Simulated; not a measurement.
# What r²SCAN and CCSD(T) cost for CH3AlF

CH3AlF (SMILES [CH3][Al+][F]) has 6 atoms, and is taken here with a charge of +1 and with spin multiplicity 1. A run at the CCSD(T)/def2-TZVPP level (146 basis functions) needed 37 s, on 1 thread of an AMD EPYC (Zen 3).

Neighbour distances: Al–F 1.62 Å, Al–C 1.90 Å, C–H 1.10 Å. Single points, run with an electronic-structure code. Each one ran with 1 thread of an AMD EPYC (Zen 3).

| Method | Basis | Energy (hartree) | Correlation energy (hartree) | HOMO–LUMO gap (eV) | Wall time | Notes |
| --- | --- | --- | --- | --- | --- | --- |
| PBE0 | def2-TZVPD (147 functions) | −381.76589 | – | 8.11 | 8.8 s | also forces |
| CCSD(T) | def2-TZVPP (146 functions) | −381.35557 | −0.51633 | – | 37 s | 7 frozen orbitals |

No ratio is drawn from the two times, since the runs differ in settings.

Another geometry was used too. Neighbour distances: Al–F 1.62 Å, Al–C 1.95 Å, C–H 1.10 Å. Single point, computed with an electronic-structure code. Settings: def2-SVP (61 functions); no search from other starts. r²SCAN-D4 took 2.8 s on 1 thread of an AMD EPYC (Zen 3). Result: energy −381.67225 hartree.

The CCSD(T)/def2-TZVPP run was launched with `dft run input.yaml --threads 1 --pin off --max-ram 2610MiB --events-out events.jsonl --progress --plain --runs-dir runs`.

Each time is the wall time of a single run on a shared host, where other jobs can slow it. The times of the program are those of a development build of December 2026. Unless noted, its times include a search for a lower state from other starts. The results hold for the settings shown, and need not be converged.
